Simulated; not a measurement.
# Ge2H4: results and run times by method

Ge2H4 has 6 atoms, and is taken here with a charge of +1 and with spin multiplicity 4, which need not be its ground state. A run at the CCSDT(Q)/cc-pVTZ level (142 basis functions) took 50 s, on one NVIDIA H100 GPU and 2 threads of an AMD EPYC 7R13 (Zen 3).

Neighbour distances: Ge–Ge 2.42 Å, Ge–H 1.53 to 1.55 Å. Single points, run with an electronic-structure code. Settings: cc-pVTZ (142 functions); unrestricted.

| Method | Energy (hartree) | Correlation energy (hartree) | Wall time | Hardware | Notes |
| --- | --- | --- | --- | --- | --- |
| PBE | −4155.38293 | – | 17 s | 1 × NVIDIA H100 + 2 threads, AMD EPYC 7R13 (Zen 3) |  |
| B97M-V | −4155.23586 | – | 26 s | 1 × NVIDIA H100 + 2 threads, AMD EPYC 7R13 (Zen 3) |  |
| r²SCAN | −4156.00323 | – | 19 s | 1 × NVIDIA H100 + 2 threads, AMD EPYC 7R13 (Zen 3) |  |
| HF | −4152.72773 | – | 5.0 s | 1 thread, AMD EPYC 7R13 (Zen 3) |  |
| B3LYP | −4156.11587 | – | 13 s | 1 × NVIDIA H100 + 2 threads, AMD EPYC 7R13 (Zen 3) |  |
| PBE0 | −4155.49403 | – | 15 s | 1 × NVIDIA H100 + 2 threads, AMD EPYC 7R13 (Zen 3) |  |
| ωB97M-V | −4155.76936 | – | 15 s | 1 × NVIDIA H100 + 2 threads, AMD EPYC 7R13 (Zen 3) |  |
| B2PLYP | −4155.18556 | – | 15 s | 1 × NVIDIA H100 + 2 threads, AMD EPYC 7R13 (Zen 3) | 28 frozen orbitals |
| RPA@PBE | −4153.07885 | −0.40555 | 18 s | 1 × NVIDIA H100 + 2 threads, AMD EPYC 7R13 (Zen 3) | 28 frozen orbitals |
| CCSD(T) | −4152.94954 | −0.22176 | 19 s | 1 × NVIDIA H100 + 2 threads, AMD EPYC 7R13 (Zen 3) | 28 frozen orbitals |
| CCSDT(Q) | −4152.95127 | −0.22349 | 50 s | 1 × NVIDIA H100 + 2 threads, AMD EPYC 7R13 (Zen 3) | 28 frozen orbitals |

No ratio to PBE is drawn for the higher levels, because of searches for a lower state. CCSDT(Q) lies 1.73 millihartree below CCSD(T).

The CCSDT(Q) run was launched with `dft run in.yaml --threads 2 --pin off --events-out ev --progress --plain --max-ram 24576MiB --backend cuda --devices 0, --max-vram 18GiB`.

Each time is the wall time of a single run on a host shared with other jobs, which makes it rough. Other jobs may have used the GPU too. The times of the program are those of a development build of December 2026. Unless noted, its times include a search for a lower state from other starts. The results hold for the settings shown, and need not be converged.
